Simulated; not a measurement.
The cost of calculations on C5H11F2Ga

C5H11F2Ga (SMILES CC(C)(C)[CH2][Ga]([F])[F]) has 19 atoms, and is taken here as neutral and with spin multiplicity 1. A run at the CCSD(T)/def2-TZVPP level (419 basis functions) finished in 44 s, on one NVIDIA H100 GPU and 4 threads of an AMD EPYC 7R13 (Zen 3).

Neighbour distances: Ga–F 1.75 Å, Ga–C 1.95 Å, C–C 1.53 Å, C–H 1.09 to 1.10 Å. Single points, run with an electronic-structure code. Each run used one NVIDIA H100 GPU and 4 threads of an AMD EPYC 7R13 (Zen 3).

Method      Basis                       Energy (hartree)  Correlation energy (hartree)  HOMO–LUMO gap (eV)  Dipole (D)  Wall time  Notes
LDA         def2-TZVPP (419 functions)  −2315.80245       –                             5.80                –           5.5 s
revPBE-D4   def2-TZVPP (419 functions)  −2321.73795       –                             5.95                –           5.5 s
B97M-V      def2-TZVPP (419 functions)  −2321.53499       –                             6.32                –           6.5 s
r²SCAN-D4   def2-TZVPP (419 functions)  −2321.75834       –                             6.49                3.95        5.5 s      also forces
HSE06-D4    def2-TZVPP (419 functions)  −2321.27007       –                             7.36                –           7.5 s
PBE0-D4     def2-TZVPP (419 functions)  −2321.29223       –                             8.13                –           4.9 s
r²SCAN0-D4  def2-TZVPP (419 functions)  −2321.69055       –                             8.50                –           5.5 s
B2PLYP      def2-TZVPP (419 functions)  −2321.30987       –                             –                   –           12 s       16 frozen orbitals
MP2         def2-QZVPP (818 functions)  −2320.15838       −1.96256                      –                   –           15 s       16 frozen orbitals
RPA@PBE     def2-TZVPP (419 functions)  −2320.58605       −2.55696                      –                   –           4.7 s      16 frozen orbitals
CCSD(T)     def2-TZVPP (419 functions)  −2319.85386       −1.71704                      –                   –           44 s       16 frozen orbitals

No ratio to LDA/def2-TZVPP is drawn for the higher levels, because of different settings or a GPU on a shared host.

The CCSD(T)/def2-TZVPP run was launched with:
    dft run in.yaml --threads 4 --pin off --events-out ev --progress --plain --max-ram 66560MiB --backend cuda --devices 0, --max-vram 37GiB

Each time is the wall time of a single run on a host shared with other jobs, which makes it rough. Other jobs may have used the GPU too. The program was a development build of December 2026, and later builds may differ in speed. Unless noted, its times include a search for a lower state from other starts. The results hold for the settings shown, and need not be converged.
